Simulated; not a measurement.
# The cost of calculations on PTeBr

The system is a crystal of composition PTeBr. A run at the HSE06 level (6 atoms, 6×6×2 k mesh) took 18 min, on 1 thread of an Intel Xeon 6975P-C (Granite Rapids).

Cell: 6 atoms, space group P6_3mc, edges of 3.853, 3.853 and 13.593 Å, angles of 90°, 90° and 120°, 29.13 Å³ per atom. Single points, run with an electronic-structure code. Settings: plane waves to 420 eV with PAW; no spin polarisation. Each one ran with 1 thread of an Intel Xeon 6975P-C (Granite Rapids).

| Method | k mesh | Gap (eV) | Pressure (GPa) | Largest force (eV/Å) | Wall time | Notes |
| --- | --- | --- | --- | --- | --- | --- |
| PBE | 12×12×2 | 0.89 | – | – | 14 s | started from an earlier run; also analysis of states |
| HSE06 | 6×6×2 | 1.55 | −1.6 | 0.360 | 18 min | also forces, stress, bands on a path, DOS and populations |

No cost ratio is given, since the runs differ in settings.

The HSE06 run was launched with `dft run input.yaml --threads 1 --pin off --max-ram 2560MiB --backend cpu --events-out ev --progress --plain --runs-dir out`.

Times are wall-clock times, each measured once on a shared host, where other jobs can slow it. The program was a development build of December 2026, and later builds may differ in speed. Gaps are read on the k mesh, which can miss the band edges. The results hold for the settings shown, and need not be converged.
